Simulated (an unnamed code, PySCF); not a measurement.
C4H11N at 13 levels of theory: results, times and hardware

C4H11N (SMILES CCCNC) has 16 atoms, and is taken here as neutral and with spin multiplicity 1. A run at the CCSD(T)/def2-TZVPP level (309 basis functions) took 5.9 min in the unnamed code, on 4 threads of an Intel Xeon Platinum 8581C (Emerald Rapids).

Neighbour distances: C–N 1.45 Å, C–C 1.52 Å, N–H 1.01 Å, C–H 1.09 to 1.11 Å. Single points, run with the unnamed code. Hardware for each run: 4 threads of an Intel Xeon Platinum 8581C (Emerald Rapids).

Method        Basis                       Energy (hartree)  Correlation energy (hartree)  HOMO–LUMO gap (eV)  Dipole (D)  Wall time  Notes
LDA           def2-TZVPP (309 functions)  −211.89876        –                             5.24                –           1.5 s
BLYP-D4       def2-TZVPP (309 functions)  −213.77190        –                             5.19                –           1.9 s
B97M-V        def2-TZVPP (309 functions)  −213.86510        –                             5.91                –           6.0 s
r²SCAN-D4     def2-TZVPP (309 functions)  −213.73801        –                             6.30                0.92        3.4 s      also forces
CAM-B3LYP-D4  def2-TZVPP (309 functions)  −213.76096        –                             9.70                –           4.5 s
HSE06-D4      def2-TZVPP (309 functions)  −213.60333        –                             6.74                –           4.0 s
PBE0-D4       def2-TZVPP (309 functions)  −213.61738        –                             7.51                –           3.2 s
B2PLYP        def2-TZVPP (309 functions)  −213.66916        –                             –                   –           8.0 s      5 frozen orbitals
MP2           def2-QZVPP (615 functions)  −213.38926        −0.98413                      –                   –           39 s       5 frozen orbitals
RPA@PBE       def2-TZVPP (309 functions)  −213.89813        −1.55109                      –                   –           4.6 s      5 frozen orbitals
CCSD(T)       def2-TZVPP (309 functions)  −213.41233        −1.01758                      –                   –           5.9 min    5 frozen orbitals

On like hardware and at like settings, B2PLYP/def2-TZVPP took about 5.3 times as long as LDA/def2-TZVPP, RPA@PBE/def2-TZVPP about 3.1 times and CCSD(T)/def2-TZVPP about 240 times. No ratio to LDA/def2-TZVPP is drawn for r²SCAN-D4/def2-TZVPP or MP2/def2-QZVPP, since the runs differ in settings.

Another geometry was used too. Neighbour distances: C–N 1.44 to 1.45 Å, C–C 1.52 Å, N–H 1.01 Å, C–H 1.09 to 1.11 Å. NMR calculations, computed with PySCF 2.14.0 (with in-house routines). Settings: pcSseg-2 (334 functions); density fitting. Hardware for each run: 1 thread of an Arm Neoverse V1.

Method   Mean C shielding (ppm)  Mean H shielding (ppm)  HOMO–LUMO gap (eV)
KT3      146.0                   29.91                   4.94
ωB97X-D  150.1                   30.00                   10.64

At the same numerical settings on the same kind of machine, ωB97X-D took about as long as KT3.

The CCSD(T)/def2-TZVPP run was launched with:
    dft run in.yaml --threads 4 --pin off --events-out ev --progress --plain --max-ram 10444MiB

Times are wall-clock times, each measured once on a host shared with other jobs, which makes it rough. The unnamed code was a development build of December 2026, and later builds may differ in speed. Unless noted, its times include a search for a lower state from other starts. The results hold for the settings shown, and need not be converged.
